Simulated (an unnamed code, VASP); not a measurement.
# The cost of calculations on Al2O3

The system is a crystal of composition Al2O3. A run at the G₀W₀@PBEsol level (10 atoms, 4×4×4 k mesh) finished in 36 s in the unnamed code, on one NVIDIA H100 GPU and 2 threads of an AMD EPYC 7R13 (Zen 3).

Cell: 10 atoms, space group R-3, edges of 5.252 Å, angles of 54.3°, 8.90 Å³ per atom. Single points, computed with the unnamed code. Settings: no spin polarisation.

| Method | Basis | k mesh | Gap (eV) | Pressure (GPa) | Largest force (eV/Å) | Wall time | Hardware | Notes |
| --- | --- | --- | --- | --- | --- | --- | --- | --- |
| PBE | PAW, 420 eV | 4×4×4 | 6.08 | 8.0 | 0.249 | 0.85 s | 4 threads, Arm Neoverse V1 | also forces and stress |
| r²SCAN | PAW, 500 eV | 5×5×5 | 6.94 | 0.8 | 0.043 | 12 s | 4 threads, Arm Neoverse V2 | also forces, stress, bands on a path, fields on a grid and band characters |
| HSE06 | PAW, 420 eV | 4×4×4 | 7.94 | −0.1 | 0.042 | 31 s | 1 × NVIDIA H100 + 2 threads, AMD EPYC 7R13 (Zen 3) | also forces, stress and bands on a path |
| PBE0 | PAW, 420 eV | 4×4×4 | 8.69 | −0.1 | 0.025 | 26 s | 1 × NVIDIA H100 + 2 threads, AMD EPYC 7R13 (Zen 3) | also forces, stress and bands on a path |
| G₀W₀@PBEsol | PAW, 420 eV | 4×4×4 | 8.53 | – | – | 36 s | 1 × NVIDIA H100 + 2 threads, AMD EPYC 7R13 (Zen 3) | 172 empty bands; screening to 90 eV; contour deformation |

No ratio to PBE is drawn for the higher levels, since the runs differ in hardware and settings. From PBE to HSE06 the gap goes from 6.08 to 7.94 eV. The 8.53 eV of G₀W₀@PBEsol is a quasiparticle gap; its starting point has 5.97 eV.

The starting cell is the same as above. Relaxations of cell and atoms, computed with VASP 6.6.1. Settings: no spin polarisation. Each one ran with 1 MPI rank on an Intel Xeon.

| Method | Basis | k mesh | Relaxed volume (Å³/atom) | Gap (eV) |
| --- | --- | --- | --- | --- |
| LDA | PAW (Al, O), 600 eV | 9×9×9 | 8.75 | 6.14 |
| r²SCAN | PAW (Al, O), 660 eV | 6×6×6 | 8.89 | 6.96 |

Each step of the r²SCAN (VASP) run was launched with `mpirun -np 1 vasp_std > vasp.out`.

Each time is the wall time of a single run on a shared host, where other jobs can slow it. Other jobs may have used the GPU too. The times of the unnamed code are those of a development build of December 2026. Gaps are read on the k mesh, which can miss the band edges. Results belong to these settings; their convergence is not shown here.
